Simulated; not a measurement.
# C2H11GaSi2 at 8 levels of theory: results, times and hardware

C2H11GaSi2 has 16 atoms, and is taken here with a charge of +1 and with spin multiplicity 2. A run at the CCSD(T)/def2-TZVPP level (348 basis functions) needed 73 s, on one NVIDIA H100 GPU and 2 threads of an AMD EPYC 7R13 (Zen 3).

Neighbour distances include: Ga–Si 2.42 Å, Ga–C 1.97 Å, Si–C 1.87 Å, Ga–H 1.58 Å. Single points, run with an electronic-structure code. Settings: unrestricted. Hardware for each run: one NVIDIA H100 GPU and 2 threads of an AMD EPYC 7R13 (Zen 3).

| Method | Basis | Energy (hartree) | Correlation energy (hartree) | Wall time | Notes |
| --- | --- | --- | --- | --- | --- |
| PBE-D4 | def2-TZVPP (348 functions) | −2585.68356 | – | 8.5 s |  |
| r²SCAN-D4 | def2-TZVPP (348 functions) | −2586.27673 | – | 12 s |  |
| B3LYP-D4 | def2-TZVPP (348 functions) | −2586.51311 | – | 9.5 s |  |
| PBE0-D4 | def2-TZVPP (348 functions) | −2585.79403 | – | 8.6 s |  |
| ωB97M-V | def2-TZVPP (348 functions) | −2586.16130 | – | 14 s |  |
| B2PLYP | def2-TZVPP (348 functions) | −2585.68830 | – | 9.5 s | 21 frozen orbitals |
| MP2 | def2-QZVPP (673 functions) | −2584.15603 | −1.10151 | 26 s | 21 frozen orbitals |
| CCSD(T) | def2-TZVPP (348 functions) | −2583.91395 | −0.92195 | 73 s | 21 frozen orbitals |

No ratio to PBE-D4/def2-TZVPP is drawn for the higher levels, because of different settings or searches for a lower state.

The CCSD(T)/def2-TZVPP run was launched with `dft run in.yaml --threads 2 --pin off --events-out ev --progress --plain --max-ram 32768MiB --backend cuda --devices 0, --max-vram 18GiB`.

Times are wall-clock times, each measured once on a shared host, where other jobs can slow it. Other jobs may have used the GPU too. The program was a development build of December 2026, and later builds may differ in speed. Unless noted, its times include a search for a lower state from other starts. Results belong to these settings; their convergence is not shown here.
